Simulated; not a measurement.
SnHOF3: results and run times by method

SnHOF3 (SMILES [OH][Sn]([F])([F])[F]) has 6 atoms, and is taken here as neutral and with spin multiplicity 3, which need not be its ground state. A run at the PBE0/def2-TZVPD level (225 basis functions) finished in 20 s, on 2 threads of an Intel Xeon 6975P-C (Granite Rapids).

Neighbour distances: Sn–F 1.91 Å, Sn–O 1.94 Å, O–H 0.97 Å. Single point, computed with an electronic-structure code. Settings: def2-TZVPD (225 functions); unrestricted; core potential. PBE0 took 20 s on 2 threads of an Intel Xeon 6975P-C (Granite Rapids). Result: energy −589.38725 hartree.

Another geometry was used too. Neighbour distances: Sn–F 1.88 to 1.89 Å, Sn–O 1.87 Å, O–H 0.96 Å. Single point, computed with an electronic-structure code. Settings: def2-SVP (87 functions); unrestricted; no search from other starts; core potential. r²SCAN-D4 took 2.7 s on 2 threads of an Intel Xeon 6975P-C (Granite Rapids). Result: energy −589.14244 hartree.

The PBE0/def2-TZVPD run was launched with:
    dft run input.yaml --threads 2 --pin off --max-ram 5220MiB --events-out events.jsonl --progress --plain --runs-dir runs

Times are wall-clock times, each measured once on a shared host, where other jobs can slow it. The times of the program are those of a development build of December 2026. Unless noted, its times include a search for a lower state from other starts. The results hold for the settings shown, and need not be converged.
